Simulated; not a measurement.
# The cost of calculations on C8H15GeN

C8H15GeN has 25 atoms, and is taken here as neutral and with spin multiplicity 3, which need not be its ground state. A run at the PBE0-D4/def2-TZVP level (417 basis functions) finished in 58 s, on 4 threads of an Arm Neoverse V1.

Neighbour distances include: Ge–N 1.87 Å, Ge–C 1.95 to 1.96 Å, C–N 1.46 Å, C–C 1.35 to 1.53 Å. Single points, run with an electronic-structure code. Settings: def2-TZVP (417 functions); unrestricted; no search from other starts. Each run used 4 threads of an Arm Neoverse V1.
- PBE-D4 (started from an earlier run): 29 s; energy −2444.75992 hartree
- r²SCAN-D4 (started from an earlier run): 47 s; energy −2445.33039 hartree
- PBE0-D4: 58 s; energy −2444.85771 hartree

No ratio to PBE-D4 is drawn for r²SCAN-D4 or PBE0-D4, because of different settings or a start from an earlier run.

The PBE0-D4 run was launched with `dft run in.yaml --threads 4 --pin off --events-out ev --progress --plain --max-ram 6963MiB`.

Times are wall-clock times, each measured once on a host shared with other jobs, which makes it rough. The program was a development build of December 2026, and later builds may differ in speed. Results belong to these settings; their convergence is not shown here.
